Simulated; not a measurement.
Timings for AlO2: PBE and r²SCAN

The system is a crystal of composition AlO2. A run at the r²SCAN level (6 atoms, 10×8×12 k mesh) needed 44 s, on 1 thread of an Arm Neoverse V1. Every run below took under a minute.

Cell: 6 atoms, space group Pnnm, edges of 4.038, 4.606 and 2.906 Å, angles of 90°, 9.01 Å³ per atom. Single points with forces and stress, run with an electronic-structure code. Settings: a 10×8×12 k mesh; no spin polarisation. Each run used 1 thread of an Arm Neoverse V1.

Method  Basis        Gap (eV)  Pressure (GPa)  Largest force (eV/Å)  Wall time  Notes
PBE     PAW, 420 eV  none      −0.7            0.181                 12 s
r²SCAN  PAW, 500 eV  none      −7.4            0.267                 44 s       also fields on a grid

No cost ratio is given, since the runs differ in settings.

The r²SCAN run was launched with:
    dft run input.yaml --threads 1 --pin off --max-ram 2560MiB --backend cpu --events-out ev --progress --plain --runs-dir out

Times are wall-clock times, each measured once on a shared host, where other jobs can slow it. The times of the program are those of a development build of December 2026. The results hold for the settings shown, and need not be converged.
